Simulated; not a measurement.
# How long does r²SCAN take for BeAlH2I?

BeAlH2I has 5 atoms, and is taken here as neutral and with spin multiplicity 1. A run at the r²SCAN-D4/def2-SVP level (63 basis functions) took 1.4 s, on 2 threads of an Intel Xeon at 2.7 GHz. Every run below took under ten seconds.

Neighbour distances: Al–I 2.57 Å, Be–I 2.63 Å, Be–Al 2.38 Å, Be–H 1.30 Å. Single points, computed with an electronic-structure code. Each run used 2 threads of an Intel Xeon at 2.7 GHz.

| Method | Basis | Energy (hartree) | Wall time | Notes |
| --- | --- | --- | --- | --- |
| r²SCAN-D4 | def2-SVP (63 functions) | −556.04751 | 1.4 s | no search from other starts; core potential |
| HF | STO-3G (43 functions) | −7105.34341 | 0.45 s |  |

No cost ratio is given, since the runs differ in settings.

The r²SCAN-D4/def2-SVP run was launched with `dft run input.yaml --threads 2 --pin off --max-ram 4350MiB --events-out events.jsonl --progress --plain --runs-dir runs`.

Times are wall-clock times, each measured once on a host shared with other jobs, which makes it rough. The times of the program are those of a development build of December 2026. Unless noted, its times include a search for a lower state from other starts. Results belong to these settings; their convergence is not shown here.
